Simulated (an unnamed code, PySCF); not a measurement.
# What PBE0 cost for C2H3ClHfO2

C2H3ClHfO2 has 9 atoms, and is taken here as neutral and with spin multiplicity 1. A geometry optimisation at the PBE0-D4/def2-TZVP level (219 basis functions) needed 51 s in the unnamed code, on 4 threads of an Arm Neoverse V1.

Neighbour distances at the start include: Hf–Cl 2.29 Å, Hf–O 1.88 Å, Hf–C 2.19 Å, C–C 1.21 Å. Geometry optimisation, run with the unnamed code. Settings: def2-TZVP (219 functions); core potential. PBE0-D4 took 51 s on 4 threads of an Arm Neoverse V1. Result: energy −736.54843 hartree, dipole 3.30 D.

The geometry is the same as at the start above. Single point, run with PySCF 2.14.0. Settings: Stuttgart-RSC (116 functions); core potential. HF result: energy −734.28701 hartree, HOMO–LUMO gap 11.35 eV, dipole 2.17 D.

The PBE0-D4/def2-TZVP run was launched with `dft run in.yaml --threads 4 --pin off --events-out ev --progress --plain --max-ram 10444MiB`.

Times are wall-clock times, each measured once on a host shared with other jobs, which makes it rough. The unnamed code was a development build of December 2026, and later builds may differ in speed. Unless noted, its times include a search for a lower state from other starts. Results belong to these settings; their convergence is not shown here.
